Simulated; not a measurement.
# What PBE and r²SCAN cost for Li62MgS32

The system is a supercell of composition Li62MgS32. A relaxation of the atoms at the r²SCAN level (95 atoms, 1×1×1 k mesh) took 2.0 min, on 4 threads of an Intel Xeon Platinum 8175M (Skylake). Every run below took under five minutes.

Starting cell: 95 atoms, edges of 11.380 Å, angles of 90°, 15.51 Å³ per atom. Relaxation of the atoms, computed with an electronic-structure code. Settings: plane waves to 500 eV with PAW; a 1×1×1 k mesh; no spin polarisation. r²SCAN took 2.0 min on 4 threads of an Intel Xeon Platinum 8175M (Skylake). Result: gap 3.82 eV.

Another structure of this composition, at the start: 95 atoms, edges of 11.411 Å, angles of 90°, 15.64 Å³ per atom. Relaxation of the atoms, computed with an electronic-structure code. Settings: plane waves to 420 eV with PAW; a 1×1×1 k mesh; no spin polarisation. PBE took 22 s on 4 threads of an Intel Xeon 6975P-C (Granite Rapids). Result: gap 3.35 eV.

The r²SCAN run was launched with `dft run input.yaml --threads 4 --pin off --max-ram 14336MiB --backend cpu --events-out ev --progress --plain --runs-dir out`.

Times are wall-clock times, each measured once on a shared host, where other jobs can slow it. The program was a development build of December 2026, and later builds may differ in speed. Gaps lie between the cell's highest filled and lowest empty level on the k mesh. The results hold for the settings shown, and need not be converged.
